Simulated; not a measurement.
# Si2H2O at 2 levels of theory: results, times and hardware

Si2H2O (SMILES O1[Si][SiH2]1) has 5 atoms, and is taken here as neutral and with spin multiplicity 1. A run at the r²SCAN-D4/def2-SVP level (60 basis functions) finished in 2.9 s, on 1 thread of an AMD EPYC (Zen 3). Every run below took under ten seconds.

Neighbour distances: Si–Si 2.71 Å, Si–O 1.54 to 1.89 Å, Si–H 1.49 Å. Single points, computed with an electronic-structure code. Each one ran with 1 thread of an AMD EPYC (Zen 3).
- r²SCAN-D4 (def2-SVP, 60 functions; no search from other starts): 2.9 s; energy −655.03284 hartree
- HF (STO-3G, 25 functions): 0.31 s; energy −646.11754 hartree

No ratio is drawn from the two times, since the runs differ in settings.

The r²SCAN-D4/def2-SVP run was launched with `dft run input.yaml --threads 1 --pin off --max-ram 2610MiB --events-out events.jsonl --progress --plain --runs-dir runs`.

Times are wall-clock times, each measured once on a shared host, where other jobs can slow it. The times of the program are those of a development build of December 2026. Unless noted, its times include a search for a lower state from other starts. Results belong to these settings; their convergence is not shown here.
